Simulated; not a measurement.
# The cost of calculations on GaSbSe2

The system is a crystal of composition GaSbSe2. A run at the r²SCAN level (4 atoms, 12×12×12 k mesh) needed 67 s, on 1 thread of an Intel Xeon Platinum 8375C (Ice Lake).

Cell: 4 atoms, space group R-3m, edges of 7.265 Å, angles of 33.3°, 25.67 Å³ per atom. Single points with forces and stress, computed with an electronic-structure code. Settings: a 12×12×12 k mesh; no spin polarisation. Each run used 1 thread of an Intel Xeon Platinum 8375C (Ice Lake).

| Method | Basis | Gap (eV) | Pressure (GPa) | Largest force (eV/Å) | Wall time | Notes |
| --- | --- | --- | --- | --- | --- | --- |
| PBE | PAW, 420 eV | none | 0.0 | 0.000 | 1.8 min | also bands on a path, DOS, Bader charges and populations |
| r²SCAN | PAW, 500 eV | 0.11 | −1.2 | 0.020 | 67 s |  |

No ratio is drawn from the two times, since the runs differ in settings.

The r²SCAN run was launched with `dft run input.yaml --threads 1 --pin off --max-ram 2560MiB --backend cpu --events-out ev --progress --plain --runs-dir out`.

Times are wall-clock times, each measured once on a shared host, where other jobs can slow it. The program was a development build of December 2026, and later builds may differ in speed. Gaps are read on the k mesh, which can miss the band edges. The results hold for the settings shown, and need not be converged.
